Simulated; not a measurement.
# What r²SCAN and PBE0 cost for C2H7GeNa

C2H7GeNa (SMILES [CH3][GeH]([CH3])[Na]) has 11 atoms, and is taken here as neutral and with spin multiplicity 3, which need not be its ground state. A run at the PBE0/def2-TZVPD level (226 basis functions) took 21 s, on 2 threads of an Arm Neoverse V1.

Neighbour distances: Na–Ge 2.78 Å, Ge–C 1.99 Å, Ge–H 1.57 Å, C–H 1.10 Å. Single point, computed with an electronic-structure code. Settings: def2-TZVPD (226 functions); unrestricted. PBE0 took 21 s on 2 threads of an Arm Neoverse V1. Result: energy −2319.20728 hartree.

Another geometry was used too. Neighbour distances: Na–Ge 2.66 Å, Ge–C 2.00 Å, Ge–H 1.57 Å, C–H 1.09 Å. Single point, run with an electronic-structure code. Settings: def2-SVP (110 functions); unrestricted; no search from other starts. r²SCAN-D4 took 5.7 s on 2 threads of an Arm Neoverse V1. Result: energy −2319.16000 hartree.

The PBE0/def2-TZVPD run was launched with `dft run input.yaml --threads 2 --pin off --max-ram 4350MiB --events-out events.jsonl --progress --plain --runs-dir runs`.

Times are wall-clock times, each measured once on a shared host, where other jobs can slow it. The times of the program are those of a development build of December 2026. Unless noted, its times include a search for a lower state from other starts. Results belong to these settings; their convergence is not shown here.
